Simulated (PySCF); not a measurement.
# C7H13N at 2 levels of theory: results, times and hardware

C7H13N (SMILES [H]N=CCC(C)=C(C)C) has 21 atoms, and is taken here as neutral and with spin multiplicity 1. An NMR calculation at the PBE0/pcSseg-1 level (201 basis functions) needed 52 s in PySCF, on 1 thread of an Intel Xeon at 2.7 GHz. Every run below took under five minutes.

Neighbour distances: C–N 1.27 Å, C–C 1.35 to 1.52 Å, N–H 1.03 Å, C–H 1.10 to 1.11 Å. TDDFT calculation with polarisability, computed with PySCF 2.14.0 (with in-house routines). Settings: def2-SVPD (264 functions); density fitting; continuum solvent, dimethylsulfoxide. ωB97X-D (6 singlets) took 90 s on 1 thread of an Intel Xeon at 2.7 GHz. Result: lowest singlet excitation 5.35 eV, HOMO–LUMO gap 9.85 eV.

The geometry is the same as above. NMR calculation, run with PySCF 2.14.0 (with in-house routines). Settings: pcSseg-1 (201 functions); density fitting; continuum solvent, dimethylsulfoxide. PBE0 took 52 s on 1 thread of an Intel Xeon at 2.7 GHz. Result: mean C shielding 103.9 ppm, mean H shielding 28.29 ppm, HOMO–LUMO gap 6.36 eV.

Times are wall-clock times, each measured once on a host shared with other jobs, which makes it rough. The results hold for the settings shown, and need not be converged.
